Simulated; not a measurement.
# C3H9MgNO: results and run times by method

C3H9MgNO has 15 atoms, and is taken here with a charge of +1 and with spin multiplicity 2. A run at the PBE0/def2-SVPD level (196 basis functions) finished in 32 s, on 2 threads of an Arm Neoverse V1. Every run below took under a minute.

Neighbour distances include: Mg–O 1.78 Å, Mg–N 1.89 Å, C–O 1.38 Å, C–C 1.52 Å. Single point, computed with an electronic-structure code. Settings: def2-SVPD (196 functions); unrestricted. PBE0 took 32 s on 2 threads of an Arm Neoverse V1. Result: energy −448.91047 hartree.

Another geometry was used too. Neighbour distances include: Mg–O 1.77 Å, Mg–N 1.88 Å, C–O 1.38 Å, C–C 1.52 Å. Single point with forces, run with an electronic-structure code. Settings: pcseg-2 (295 functions); unrestricted; density fitting. r²SCAN50 took 13 s on 4 threads of an Intel Xeon Platinum 8488C (Sapphire Rapids). Result: energy −449.39772 hartree.

The PBE0/def2-SVPD run was launched with `dft run input.yaml --threads 2 --pin off --max-ram 6090MiB --events-out events.jsonl --progress --plain --runs-dir runs`.

Times are wall-clock times, each measured once on a shared host, where other jobs can slow it. The times of the program are those of a development build of December 2026. Unless noted, its times include a search for a lower state from other starts. Results belong to these settings; their convergence is not shown here.
